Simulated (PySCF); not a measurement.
# The cost of calculations on CH2O3Se

CH2O3Se (SMILES C=O.O=[Se]=O) has 7 atoms, and is taken here as neutral and with spin multiplicity 1. An NMR calculation at the PBE0/pcSseg-2 level (235 basis functions) finished in 38 s in PySCF, on 1 thread of an Arm Neoverse V1. Every run below took under a minute.

Neighbour distances: Se–O 1.61 to 1.62 Å, C–O 1.21 Å, C–H 1.11 Å. No bond of normal length joins SeO2 and CH2O, which come within 2.20 Å. TDDFT calculation with polarisability, computed with PySCF 2.14.0 (with in-house routines). Settings: def2-SVPD (146 functions); density fitting. CAM-B3LYP (6 singlets and 2 triplets) took 22 s on 1 thread of an Arm Neoverse V1. Result: lowest singlet excitation 3.57 eV, HOMO–LUMO gap 7.85 eV.

The geometry is the same as above. NMR calculation with field gradients, run with PySCF 2.14.0 (with in-house routines). Settings: pcSseg-2 (235 functions); density fitting. PBE0 took 38 s on 1 thread of an Arm Neoverse V1. Result: mean C shielding −25.3 ppm, mean H shielding 21.69 ppm, HOMO–LUMO gap 5.35 eV.

Each time is the wall time of a single run on a host shared with other jobs, which makes it rough. The results hold for the settings shown, and need not be converged.
